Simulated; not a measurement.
# Timings for Mg8S8: PBE and PBE0

Mg8S8 has 16 atoms, and is taken here with a charge of +1 and with spin multiplicity 2. A run at the PBE0-D4/def2-SVP level (288 basis functions) took 2.1 min, on 4 threads of an Arm Neoverse V1. Every run below took under five minutes.

Neighbour distances: Mg–S 2.41 to 2.59 Å, Mg–Mg 2.93 to 3.38 Å. Single points, computed with an electronic-structure code. Settings: def2-SVP (288 functions); unrestricted; no search from other starts. Hardware for each run: 4 threads of an Arm Neoverse V1.

| Method | Energy (hartree) | Wall time | Notes |
| --- | --- | --- | --- |
| PBE-D4 | −4783.07475 | 1.7 min | started from an earlier run |
| PBE0-D4 | −4783.49039 | 2.1 min |  |

No cost ratio is given, since the runs differ in settings.

The PBE0-D4 run was launched with `dft run in.yaml --threads 4 --pin off --events-out ev --progress --plain --max-ram 6963MiB`.

Times are wall-clock times, each measured once on a host shared with other jobs, which makes it rough. The times of the program are those of a development build of December 2026. The results hold for the settings shown, and need not be converged.
